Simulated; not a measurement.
# Li2MgGe: results and run times by method

The system is a crystal of composition Li2MgGe. A relaxation of cell and atoms at the r²SCAN level (4 atoms, 12×12×12 k mesh) took 65 s, on 1 thread of an Arm Neoverse V1. Every run below took under five minutes.

Starting cell: 4 atoms, space group F-43m, edges of 4.515 Å, angles of 60°, 16.27 Å³ per atom. Relaxations of cell and atoms, computed with an electronic-structure code. Settings: a 12×12×12 k mesh; no spin polarisation. Hardware for each run: 1 thread of an Arm Neoverse V1.

| Method | Basis | Relaxed volume (Å³/atom) | Gap (eV) | Wall time |
| --- | --- | --- | --- | --- |
| PBE | PAW, 420 eV | 16.76 | none | 38 s |
| r²SCAN | PAW, 500 eV | 16.44 | 0.24 | 65 s |

No ratio is drawn from the two times, since the runs differ in settings.

The r²SCAN run was launched with `dft run input.yaml --threads 1 --pin off --max-ram 2560MiB --backend cpu --events-out ev --progress --plain --runs-dir out`.

Each time is the wall time of a single run on a host shared with other jobs, which makes it rough. The times of the program are those of a development build of December 2026. Gaps are read on the k mesh, which can miss the band edges. The results hold for the settings shown, and need not be converged.
